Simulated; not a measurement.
# CuHCl at 6 levels of theory: results, times and hardware

CuHCl (SMILES Cl.[Cu+]) has 3 atoms, and is taken here with a charge of +1 and with spin multiplicity 1. A run at the CCSD(T)/def2-TZVPPD level (135 basis functions) took 6.0 s, on 2 threads of an Arm Neoverse V1. Every run below took under ten seconds.

Neighbour distances: Cl–H 1.29 Å. No bond of normal length joins Cu and HCl, which come within 4.43 Å. Single points, run with an electronic-structure code. Settings: def2-TZVPPD (135 functions). Each one ran with 2 threads of an Arm Neoverse V1.

| Method | Energy (hartree) | Correlation energy (hartree) | HOMO–LUMO gap (eV) | Wall time | Notes |
| --- | --- | --- | --- | --- | --- |
| PBE-D4 | −2100.58286 | – | – | 1.4 s |  |
| r²SCAN-D4 | −2100.96668 | – | – | 2.8 s |  |
| B3LYP-D4 | −2101.09193 | – | – | 1.8 s |  |
| PBE0-D4 | −2100.63220 | – | 2.84 | 1.9 s |  |
| ωB97M-V | −2100.91694 | – | – | 6.0 s |  |
| CCSD(T) | −2099.43083 | −0.63925 | – | 6.0 s | 14 frozen orbitals |

At the same numerical settings on the same kind of machine, r²SCAN-D4 took about 2.0 times as long as PBE-D4, ωB97M-V about 4.3 times and CCSD(T) about 4.3 times.

The CCSD(T) run was launched with `dft run in.yaml --threads 2 --pin off --events-out ev --progress --plain --max-ram 5222MiB`.

Times are wall-clock times, each measured once on a host shared with other jobs, which makes it rough. The times of the program are those of a development build of December 2026. Unless noted, its times include a search for a lower state from other starts. Results belong to these settings; their convergence is not shown here.
